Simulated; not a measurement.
CH5CaGa at 2 levels of theory: results, times and hardware

CH5CaGa has 8 atoms, and is taken here as neutral and with spin multiplicity 1. A run at the r²SCAN-D4/def2-SVP level (95 basis functions) took 2.0 s, on 2 threads of an Arm Neoverse V1. Every run below took under ten seconds.

Neighbour distances include: Ca–Ga 2.87 Å, Ga–C 2.16 Å, Ca–C 3.11 Å, Ca–H 1.78 to 2.59 Å. Single points, computed with an electronic-structure code. Hardware for each run: 2 threads of an Arm Neoverse V1.

Method     Basis                    Energy (hartree)  Wall time  Notes
r²SCAN-D4  def2-SVP (95 functions)  −2643.01287       2.0 s      no search from other starts
HF         STO-3G (41 functions)    −2610.92544       0.77 s

No ratio is drawn from the two times, since the runs differ in settings.

The r²SCAN-D4/def2-SVP run was launched with:
    dft run input.yaml --threads 2 --pin off --max-ram 4350MiB --events-out events.jsonl --progress --plain --runs-dir runs

Times are wall-clock times, each measured once on a host shared with other jobs, which makes it rough. The program was a development build of December 2026, and later builds may differ in speed. Unless noted, its times include a search for a lower state from other starts. The results hold for the settings shown, and need not be converged.
